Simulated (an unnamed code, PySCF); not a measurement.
# The cost of calculations on B2PH5F2

B2PH5F2 (SMILES FB(F)[BH2-][PH3+]) has 10 atoms, and is taken here as neutral and with spin multiplicity 1. A run at the MP2/def2-TZVPP level (236 basis functions) took 16 s in the unnamed code, on 2 threads of an AMD EPYC (Zen 3).

Neighbour distances include: B–P 1.94 Å, B–F 1.33 to 1.35 Å, B–B 1.70 Å, P–H 1.42 Å. Single points, run with the unnamed code. Hardware for each run: 2 threads of an AMD EPYC (Zen 3).

| Method | Basis | Energy (hartree) | Correlation energy (hartree) | HOMO–LUMO gap (eV) | Dipole (D) | Wall time | Notes |
| --- | --- | --- | --- | --- | --- | --- | --- |
| PBE0 | def2-TZVPD (242 functions) | −593.57573 | – | 7.83 | 4.87 | 24 s | also forces |
| MP2 | def2-TZVPP (236 functions) | −592.99985 | −0.88127 | – | – | 16 s | 9 frozen orbitals |
| CCSD(T) | def2-SVP (99 functions) | −592.43621 | −0.74570 | – | – | 21 s | 9 frozen orbitals |

No ratio to PBE0/def2-TZVPD is drawn for MP2/def2-TZVPP or CCSD(T)/def2-SVP, since the runs differ in settings.

Another geometry was used too. Neighbour distances include: B–P 1.91 Å, B–F 1.33 to 1.34 Å, B–B 1.69 Å, P–H 1.42 Å. NMR calculations, computed with PySCF 2.14.0 (with in-house routines). Settings: pcSseg-2 (257 functions); density fitting. Each run used 1 thread of an Arm Neoverse V2.

| Method | Mean H shielding (ppm) | HOMO–LUMO gap (eV) |
| --- | --- | --- |
| PBE | 28.04 | 5.95 |
| B3LYP | 28.37 | 7.57 |

At the same numerical settings on the same kind of machine, B3LYP took about as long as PBE.

Another geometry was used too. Neighbour distances include: B–P 1.92 Å, B–F 1.33 to 1.35 Å, B–B 1.68 Å, P–H 1.38 to 1.39 Å. Single point, computed with the unnamed code. Settings: def2-SVP (99 functions); no search from other starts. r²SCAN-D4 took 3.9 s on 2 threads of an AMD EPYC (Zen 3). Result: energy −593.39979 hartree.

The MP2/def2-TZVPP run was launched with `dft run input.yaml --threads 2 --pin off --max-ram 4350MiB --events-out events.jsonl --progress --plain --runs-dir runs`.

Times are wall-clock times, each measured once on a host shared with other jobs, which makes it rough. The unnamed code was a development build of December 2026, and later builds may differ in speed. Unless noted, its times include a search for a lower state from other starts. The results hold for the settings shown, and need not be converged.
